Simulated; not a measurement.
# How long does r²SCAN take for C2OS2?

C2OS2 (SMILES O=S=C=C=S) has 5 atoms, and is taken here as neutral and with spin multiplicity 1. A run at the r²SCAN-D4/def2-SVP level (78 basis functions) finished in 3.6 s, on 1 thread of an Intel Xeon at 2.5 GHz (Skylake/Cascade Lake).

Neighbour distances: S–O 1.46 Å, C–S 1.58 to 1.63 Å, C–C 1.25 Å. Single points, run with an electronic-structure code. Each one ran with 1 thread of an Intel Xeon at 2.5 GHz (Skylake/Cascade Lake).

| Method | Basis | Energy (hartree) | Wall time | Notes |
| --- | --- | --- | --- | --- |
| r²SCAN-D4 | def2-SVP (78 functions) | −947.20819 | 3.6 s | no search from other starts |
| HF | STO-3G (33 functions) | −934.71923 | 1.0 s |  |

No ratio is drawn from the two times, since the runs differ in settings.

The r²SCAN-D4/def2-SVP run was launched with `dft run input.yaml --threads 1 --pin off --max-ram 2610MiB --events-out events.jsonl --progress --plain --runs-dir runs`.

Times are wall-clock times, each measured once on a host shared with other jobs, which makes it rough. The program was a development build of December 2026, and later builds may differ in speed. Unless noted, its times include a search for a lower state from other starts. The results hold for the settings shown, and need not be converged.
